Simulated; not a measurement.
Ga63GeO96 at 2 levels of theory: results, times and hardware

The system is a supercell of composition Ga63GeO96 with a charge of −1 per cell. A run at the HSE06 level (160 atoms, 1×1×1 shifted k mesh) needed 2.0 min, on one NVIDIA GB200 GPU and 8 threads of an Arm Neoverse V2. Every run below took under five minutes.

Cell: 160 atoms, edges of 12.277, 12.189 and 11.621 Å, angles of 90°, 103.7° and 90°, 10.56 Å³ per atom. Single points with forces, populations and analysis of states, computed with an electronic-structure code. Settings: a 1×1×1 shifted k mesh; no spin polarisation; symmetry off. Each run used one NVIDIA GB200 GPU and 8 threads of an Arm Neoverse V2.

Method  Basis        Gap (eV)  Largest force (eV/Å)  Wall time
r²SCAN  PAW, 500 eV  0.83      0.133                 7.4 s
HSE06   PAW, 420 eV  0.95      0.207                 2.0 min

No cost ratio is given, since the runs differ in settings. At one k point in this cell, the results of HSE06 may be off.

The HSE06 run was launched with:
    dft run in.yaml --threads 8 --pin off --max-ram 118750MiB --runs-dir r --events-out ev --progress --plain --backend cuda --devices 0, --max-vram 170GiB

Each time is the wall time of a single run on a host shared with other jobs, which makes it rough. Other jobs may have used the GPU too. The times of the program are those of a development build of December 2026. Gaps lie between the cell's highest filled and lowest empty level on the k mesh. Results belong to these settings; their convergence is not shown here.
